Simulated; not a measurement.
LiCu16In15S32 at 2 levels of theory: results, times and hardware

The system is a supercell of composition LiCu16In15S32. A run at the HSE06 level (64 atoms, 1×1×1 shifted k mesh) took 1.8 min, on one NVIDIA GB300 GPU and 8 threads of an Arm Neoverse V2. Every run below took under five minutes.

Cell: 64 atoms, edges of 10.965, 10.965 and 11.043 Å, angles of 90°, 20.75 Å³ per atom. Single points with forces, populations and analysis of states, computed with an electronic-structure code. Settings: a 1×1×1 shifted k mesh; no spin polarisation; symmetry off. Each one ran with one NVIDIA GB300 GPU and 8 threads of an Arm Neoverse V2.

Method  Basis        Gap (eV)  Largest force (eV/Å)  Wall time
r²SCAN  PAW, 500 eV  none      0.222                 9.8 s
HSE06   PAW, 420 eV  –         0.624                 1.8 min

No cost ratio is given, since the runs differ in settings. At one k point in this cell, the results of HSE06 may be off.

The HSE06 run was launched with:
    dft run in.yaml --threads 8 --pin off --max-ram 118750MiB --runs-dir r --events-out ev --progress --plain --backend cuda --devices 0,

Times are wall-clock times, each measured once on a shared host, where other jobs can slow it. Other jobs may have used the GPU too. The times of the program are those of a development build of December 2026. The 1×1×1 mesh is coarse, and a denser one would cost more. Results belong to these settings; their convergence is not shown here.
